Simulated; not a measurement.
# Timings for Sr32O32F: r²SCAN and HSE06

The system is a supercell of composition Sr32O32F with a charge of −1 per cell. A run at the HSE06 level (65 atoms, 1×1×1 shifted k mesh) took 14 s, on one NVIDIA GB200 GPU and 8 threads of an Arm Neoverse V2.

Cell: 65 atoms, edges of 10.245 Å, angles of 90°, 16.55 Å³ per atom. Single points with forces, populations and analysis of states, run with an electronic-structure code. Settings: a 1×1×1 shifted k mesh; no spin polarisation; symmetry off. Hardware for each run: one NVIDIA GB200 GPU and 8 threads of an Arm Neoverse V2.
- r²SCAN (plane waves to 500 eV with PAW): 4.3 s; gap 4.20 eV, largest force 0.090 eV/Å
- HSE06 (plane waves to 420 eV with PAW): 14 s; gap 5.25 eV, largest force 0.033 eV/Å

No cost ratio is given, since the runs differ in settings.

The HSE06 run was launched with `dft run in.yaml --threads 8 --pin off --max-ram 118750MiB --runs-dir r --events-out ev --progress --plain --backend cuda --devices 0, --max-vram 170GiB`.

Times are wall-clock times, each measured once on a host shared with other jobs, which makes it rough. Other jobs may have used the GPU too. The program was a development build of December 2026, and later builds may differ in speed. Gaps lie between the cell's highest filled and lowest empty level on the k mesh. Results belong to these settings; their convergence is not shown here.
